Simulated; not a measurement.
# CH6FGeIn at 11 levels of theory: results, times and hardware

CH6FGeIn (SMILES [CH3][GeH]([F])[InH2]) has 10 atoms, and is taken here as neutral and with spin multiplicity 1. A run at the CCSD(T)/def2-TZVPP level (244 basis functions) finished in 4.6 min, on 4 threads of an Arm Neoverse V1.

Neighbour distances include: In–Ge 2.63 Å, Ge–F 1.77 Å, Ge–C 1.95 Å, In–H 1.73 Å. Single points, run with an electronic-structure code. Settings: core potential. Hardware for each run: 4 threads of an Arm Neoverse V1.

| Method | Basis | Energy (hartree) | Correlation energy (hartree) | HOMO–LUMO gap (eV) | Dipole (D) | Wall time | Notes |
| --- | --- | --- | --- | --- | --- | --- | --- |
| BLYP-D4 | def2-TZVPP (244 functions) | −2408.77183 | – | 3.03 | – | 2.8 s |  |
| revPBE-D4 | def2-TZVPP (244 functions) | −2408.64514 | – | 3.18 | – | 2.4 s |  |
| B97M-V | def2-TZVPP (244 functions) | −2408.36829 | – | 3.41 | – | 11 s |  |
| r²SCAN-D4 | def2-TZVPP (244 functions) | −2408.78158 | – | 3.59 | 2.34 | 5.5 s | also forces |
| HSE06-D4 | def2-TZVPP (244 functions) | −2408.37263 | – | 4.16 | – | 4.0 s |  |
| LC-ωPBE | def2-TZVPP (244 functions) | −2408.46939 | – | 9.33 | – | 3.1 s |  |
| PBE0-D4 | def2-TZVPP (244 functions) | −2408.38095 | – | 4.91 | – | 3.7 s |  |
| B2PLYP | def2-TZVPP (244 functions) | −2408.10656 | – | – | – | 7.0 s | 15 frozen orbitals |
| MP2 | def2-QZVPP (465 functions) | −2406.98319 | −1.46515 | – | – | 24 s | 15 frozen orbitals |
| RPA@PBE | def2-TZVPP (244 functions) | −2406.91272 | −1.52023 | – | – | 7.5 s | 15 frozen orbitals |
| CCSD(T) | def2-TZVPP (244 functions) | −2406.50046 | −1.03265 | – | – | 4.6 min | 15 frozen orbitals |

At the same numerical settings on the same kind of machine, B2PLYP/def2-TZVPP took about 2.5 times as long as BLYP-D4/def2-TZVPP, RPA@PBE/def2-TZVPP about 2.7 times and CCSD(T)/def2-TZVPP about 98 times. No ratio to BLYP-D4/def2-TZVPP is drawn for r²SCAN-D4/def2-TZVPP or MP2/def2-QZVPP, since the runs differ in settings.

The CCSD(T)/def2-TZVPP run was launched with `dft run in.yaml --threads 4 --pin off --events-out ev --progress --plain --max-ram 10444MiB`.

Times are wall-clock times, each measured once on a host shared with other jobs, which makes it rough. The program was a development build of December 2026, and later builds may differ in speed. Unless noted, its times include a search for a lower state from other starts. Results belong to these settings; their convergence is not shown here.
